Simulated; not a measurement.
# BN2H2F: results and run times by method

BN2H2F (SMILES FB1NN1) has 6 atoms, and is taken here as neutral and with spin multiplicity 3, which need not be its ground state. A run at the PBE0/def2-TZVPD level (169 basis functions) took 14 s, on 1 thread of an Arm Neoverse V2. Every run below took under a minute.

Neighbour distances: B–F 1.31 Å, N–N 1.58 Å, B–N 1.40 Å, N–H 1.02 Å. Single point, run with an electronic-structure code. Settings: def2-TZVPD (169 functions); unrestricted. PBE0 took 14 s on 1 thread of an Arm Neoverse V2. Result: energy −235.06219 hartree.

Another geometry was used too. Neighbour distances: B–F 1.30 Å, N–N 1.52 Å, B–N 1.40 Å, N–H 1.01 Å. Single point, computed with an electronic-structure code. Settings: def2-SVP (66 functions); unrestricted; no search from other starts. r²SCAN-D4 took 2.6 s on 1 thread of an Arm Neoverse V2. Result: energy −234.91411 hartree.

The PBE0/def2-TZVPD run was launched with `dft run input.yaml --threads 1 --pin off --max-ram 2610MiB --events-out events.jsonl --progress --plain --runs-dir runs`.

Each time is the wall time of a single run on a host shared with other jobs, which makes it rough. The times of the program are those of a development build of December 2026. Unless noted, its times include a search for a lower state from other starts. Results belong to these settings; their convergence is not shown here.
